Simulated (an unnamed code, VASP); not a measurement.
# What r²SCAN cost for KMg6Cd

The system is a crystal of composition KMg6Cd. A relaxation of cell and atoms at the r²SCAN level (8 atoms, 4×4×4 k mesh) finished in 3.6 min in the unnamed code, on 2 threads of an Arm Neoverse V2.

Starting cell: 8 atoms, space group Amm2, edges of 5.342, 6.613 and 6.613 Å, angles of 60.1°, 90° and 90°, 25.31 Å³ per atom. Relaxation of cell and atoms, run with the unnamed code. Settings: plane waves to 500 eV with PAW; a 4×4×4 k mesh; no spin polarisation. r²SCAN took 3.6 min on 2 threads of an Arm Neoverse V2. Result: relaxed volume 26.02 Å³/atom, no gap.

Another cell: 8 atoms, space group Amm2, edges of 5.336, 6.716 and 6.716 Å, angles of 60.7°, 90° and 90°, 26.22 Å³ per atom. Single point with forces, stress and fields on a grid, computed with VASP 6.6.1. Settings: plane waves to 520 eV with PAW (Cd, K_sv, Mg); a 5×5×5 k mesh; no spin polarisation; PBE. Result: no gap, pressure −0.1 GPa, largest force 0.130 eV/Å.

The r²SCAN run was launched with `dft run input.yaml --threads 2 --pin off --max-ram 5120MiB --backend cpu --events-out ev --progress --plain --runs-dir out`.

Each time is the wall time of a single run on a shared host, where other jobs can slow it. The times of the unnamed code are those of a development build of December 2026. The results hold for the settings shown, and need not be converged.
